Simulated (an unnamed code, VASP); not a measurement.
# CuF3 at 3 levels of theory: results, times and hardware

The system is a crystal of composition CuF3. A run at the HSE06 level (8 atoms, 4×4×4 k mesh) took 2.0 min in the unnamed code, on 2 threads of an Arm Neoverse V2.

Cell: 8 atoms, space group Pm-3m, edges of 5.360, 5.360 and 7.580 Å, angles of 45°, 45° and 60°, 13.61 Å³ per atom. Single points with forces, stress, populations and fields on a grid, run with the unnamed code. Settings: spin-polarised. Each run used 2 threads of an Arm Neoverse V2.
- PBE (plane waves to 420 eV with PAW; 10×10×5 mesh; started from an earlier run; also bands on a path, DOS and Bader charges): 2.7 min; gap 0.34 eV, pressure 0.0 GPa
- r²SCAN (plane waves to 500 eV with PAW; 10×10×5 mesh): 21 s; gap 1.15 eV, pressure −5.3 GPa
- HSE06 (plane waves to 420 eV with PAW; 4×4×4 mesh): 2.0 min; gap 2.82 eV, pressure −5.0 GPa

No ratio to PBE is drawn for r²SCAN or HSE06, since the runs differ in settings.

Starting cell: 4 atoms, space group Pm-3m, edges of 3.691 Å, angles of 90°, 12.57 Å³ per atom. Relaxation of cell and atoms, computed with VASP 6.6.1. Further output: populations. Settings: plane waves to 660 eV with PAW (Cu, F); a 6×6×6 k mesh; spin-polarised; r²SCAN. Result: relaxed volume 12.95 Å³/atom, no gap.

The HSE06 run was launched with `dft run input.yaml --threads 2 --pin off --max-ram 2662MiB --backend cpu --events-out ev --progress --plain --runs-dir out`.

Each time is the wall time of a single run on a shared host, where other jobs can slow it. The unnamed code was a development build of December 2026, and later builds may differ in speed. With spin, its times can include a search for a lower state. Gaps are read on the k mesh, which can miss the band edges. The results hold for the settings shown, and need not be converged.
